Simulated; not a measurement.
Timings for CH4AlF: PBE0 and CCSD(T)

CH4AlF (SMILES [CH3][AlH][F]) has 7 atoms, and is taken here as neutral and with spin multiplicity 3, which need not be its ground state. A run at the CCSD(T)/def2-TZVPP level (160 basis functions) took 57 s, on 2 threads of an Arm Neoverse V2. Every run below took under a minute.

Neighbour distances: Al–F 1.67 Å, Al–C 2.29 Å, Al–H 1.65 Å, C–H 1.08 to 1.09 Å. Single point, computed with an electronic-structure code. Settings: def2-TZVPP (160 functions); unrestricted. CCSD(T) (7 frozen orbitals) took 57 s on 2 threads of an Arm Neoverse V2. Result: energy −382.12715 hartree, correlation energy −0.52713 hartree.

Another geometry was used too. Neighbour distances: Al–F 1.66 Å, Al–C 1.94 Å, Al–H 1.58 Å, C–H 1.09 Å. Single point, run with an electronic-structure code. Settings: def2-TZVPD (156 functions); unrestricted. PBE0 took 3.6 s on 2 threads of an Arm Neoverse V2. Result: energy −382.46493 hartree.

The CCSD(T)/def2-TZVPP run was launched with:
    dft run input.yaml --threads 2 --pin off --max-ram 4350MiB --events-out events.jsonl --progress --plain --runs-dir runs

Times are wall-clock times, each measured once on a host shared with other jobs, which makes it rough. The program was a development build of December 2026, and later builds may differ in speed. Unless noted, its times include a search for a lower state from other starts. Results belong to these settings; their convergence is not shown here.
